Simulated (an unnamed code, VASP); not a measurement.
# RbK2F3: PBEsol and r²SCAN

The system is a crystal of composition RbK2F3. A relaxation of cell and atoms at the r²SCAN+rVV10 level (6 atoms, 4×4×4 k mesh) took 36 s in the unnamed code, on 2 threads of an AMD EPYC 7R13 (Zen 3).

Starting cell: 6 atoms, space group R-3m, edges of 5.470 Å, angles of 79.7°, 26.10 Å³ per atom. Relaxation of cell and atoms, computed with the unnamed code. Further output: fields on a grid. Settings: plane waves to 500 eV with PAW; a 4×4×4 k mesh; no spin polarisation. r²SCAN+rVV10 took 36 s on 2 threads of an AMD EPYC 7R13 (Zen 3). Result: relaxed volume 25.07 Å³/atom, gap 4.89 eV.

The cell is the same as at the start above. Single point with forces and stress, computed with VASP 6.6.1. Settings: plane waves to 600 eV with PAW (F, K_sv, Rb_sv); a 4×4×4 k mesh; no spin polarisation; PBEsol. Result: gap 4.43 eV, pressure 0.0 GPa, largest force 0.039 eV/Å.

The r²SCAN+rVV10 run was launched with `dft run input.yaml --threads 2 --pin off --max-ram 29491MiB --backend cpu --events-out ev --progress --plain --runs-dir out`.

Each time is the wall time of a single run on a host shared with other jobs, which makes it rough. The times of the unnamed code are those of a development build of December 2026. Gaps are read on the k mesh, which can miss the band edges. The results hold for the settings shown, and need not be converged.
